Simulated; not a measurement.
# What PBE and PBE0 cost for SiH3O2

SiH3O2 has 6 atoms, and is taken here with a charge of +1 and with spin multiplicity 1. A geometry optimisation at the PBE0-D4/def2-TZVP level (117 basis functions) needed 31 s, on 2 threads of an Arm Neoverse V2. Every run below took under a minute.

Neighbour distances at the start: Si–O 1.75 Å, O–O 1.37 Å, Si–H 1.49 Å, O–H 1.00 Å. Geometry optimisation, computed with an electronic-structure code. Settings: def2-TZVP (117 functions). PBE0-D4 took 31 s on 2 threads of an Arm Neoverse V2. Result: energy −441.15091 hartree.

Neighbour distances at the start: Si–O 1.78 Å, O–O 1.32 Å, Si–H 1.42 Å, O–H 0.97 Å. Geometry optimisation, run with an electronic-structure code. Settings: def2-SVP (61 functions). PBE-D4 took 9.5 s on 2 threads of an Arm Neoverse V2. Result: energy −440.73308 hartree.

The PBE0-D4/def2-TZVP run was launched with `dft run in.yaml --threads 2 --pin off --events-out ev --progress --plain --max-ram 4352MiB`.

Times are wall-clock times, each measured once on a shared host, where other jobs can slow it. The times of the program are those of a development build of December 2026. Unless noted, its times include a search for a lower state from other starts. The results hold for the settings shown, and need not be converged.
